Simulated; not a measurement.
# How long does r²SCAN take for C3H3Mg?

C3H3Mg (SMILES [C]=C=[CH][MgH2-]) has 7 atoms, and is taken here with a charge of −1 and with spin multiplicity 1. A run at the r²SCAN-D4/def2-SVPD level (105 basis functions) finished in 3.3 s, on 2 threads of an Intel Xeon at 2.5 GHz (Skylake/Cascade Lake). Every run below took under ten seconds.

Neighbour distances: Mg–C 2.22 Å, C–C 1.28 to 1.33 Å, Mg–H 1.71 to 1.74 Å, C–H 1.11 Å. Single points, run with an electronic-structure code. Hardware for each run: 2 threads of an Intel Xeon at 2.5 GHz (Skylake/Cascade Lake).

| Method | Basis | Energy (hartree) | HOMO–LUMO gap (eV) | Wall time | Notes |
| --- | --- | --- | --- | --- | --- |
| r²SCAN-D4 | def2-SVPD (105 functions) | −315.78577 | 1.23 | 3.3 s | no search from other starts |
| HF | STO-3G (27 functions) | −310.68317 | – | 0.35 s |  |

No cost ratio is given, since the runs differ in settings.

The r²SCAN-D4/def2-SVPD run was launched with `dft run input.yaml --threads 2 --pin off --max-ram 4350MiB --events-out events.jsonl --progress --plain --runs-dir runs`.

Each time is the wall time of a single run on a shared host, where other jobs can slow it. The times of the program are those of a development build of December 2026. Unless noted, its times include a search for a lower state from other starts. The results hold for the settings shown, and need not be converged.
